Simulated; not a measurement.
# The cost of calculations on AlSiH4SeBr

AlSiH4SeBr has 8 atoms, and is taken here as neutral and with spin multiplicity 1. A run at the CCSD(T)/def2-TZVPP level (236 basis functions) finished in 3.7 min, on 4 threads of an Arm Neoverse V2. Every run below took under five minutes.

Neighbour distances include: Si–Br 2.31 Å, Al–Br 2.63 Å, Si–Se 2.21 Å, Al–Se 2.42 Å. Single points, run with an electronic-structure code. Each one ran with 4 threads of an Arm Neoverse V2.

| Method | Basis | Energy (hartree) | Correlation energy (hartree) | HOMO–LUMO gap (eV) | Dipole (D) | Wall time | Notes |
| --- | --- | --- | --- | --- | --- | --- | --- |
| BLYP-D4 | def2-TZVPP (236 functions) | −5510.22641 | – | 3.82 | – | 2.9 s |  |
| revPBE-D4 | def2-TZVPP (236 functions) | −5509.64461 | – | 3.90 | – | 2.8 s |  |
| B97M-V | def2-TZVPP (236 functions) | −5509.13181 | – | 4.45 | – | 13 s |  |
| r²SCAN-D4 | def2-TZVPP (236 functions) | −5510.08467 | – | 4.40 | 2.09 | 7.5 s | also forces |
| HSE06-D4 | def2-TZVPP (236 functions) | −5509.34442 | – | 5.02 | – | 6.0 s |  |
| PBE0-D4 | def2-TZVPP (236 functions) | −5509.35019 | – | 5.78 | – | 5.5 s |  |
| r²SCANh-D4 | def2-TZVPP (236 functions) | −5510.07870 | – | 5.10 | – | 9.0 s |  |
| B2PLYP | def2-TZVPP (236 functions) | −5509.15630 | – | – | – | 8.0 s | 28 frozen orbitals |
| MP2 | def2-QZVPP (438 functions) | −5507.07734 | −1.39384 | – | – | 28 s | 28 frozen orbitals |
| RPA@PBE | def2-TZVPP (236 functions) | −5506.72808 | −1.22306 | – | – | 6.0 s | 28 frozen orbitals |
| CCSD(T) | def2-TZVPP (236 functions) | −5506.39048 | −0.81943 | – | – | 3.7 min | 28 frozen orbitals |

With matching settings and hardware, B2PLYP/def2-TZVPP took about 2.8 times as long as BLYP-D4/def2-TZVPP, RPA@PBE/def2-TZVPP about 2.1 times and CCSD(T)/def2-TZVPP about 77 times. No ratio to BLYP-D4/def2-TZVPP is drawn for r²SCAN-D4/def2-TZVPP or MP2/def2-QZVPP, since the runs differ in settings.

The CCSD(T)/def2-TZVPP run was launched with `dft run in.yaml --threads 4 --pin off --events-out ev --progress --plain --max-ram 10444MiB`.

Times are wall-clock times, each measured once on a shared host, where other jobs can slow it. The times of the program are those of a development build of December 2026. Unless noted, its times include a search for a lower state from other starts. Results belong to these settings; their convergence is not shown here.
